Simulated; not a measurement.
# The cost of calculations on CH5LiO2Si

CH5LiO2Si has 10 atoms, and is taken here as neutral and with spin multiplicity 1. A run at the r²SCAN-D4/def2-SVP level (94 basis functions) finished in 6.3 s, on 2 threads of an AMD EPYC (Zen 3). Every run below took under ten seconds.

Neighbour distances include: Li–Si 2.55 Å, C–O 1.14 to 1.15 Å, Li–O 2.09 Å, Si–H 1.48 Å. No bond of normal length joins CH3LiO2Si, H and H, which come within 0.81 Å. Single points, run with an electronic-structure code. Each run used 2 threads of an AMD EPYC (Zen 3).
- r²SCAN-D4 (def2-SVP, 94 functions; no search from other starts): 6.3 s; energy −488.06878 hartree
- HF (STO-3G, 34 functions): 1.1 s; energy −480.79469 hartree

No cost ratio is given, since the runs differ in settings.

The r²SCAN-D4/def2-SVP run was launched with `dft run input.yaml --threads 2 --pin off --max-ram 4350MiB --events-out events.jsonl --progress --plain --runs-dir runs`.

Each time is the wall time of a single run on a shared host, where other jobs can slow it. The times of the program are those of a development build of December 2026. Unless noted, its times include a search for a lower state from other starts. Results belong to these settings; their convergence is not shown here.
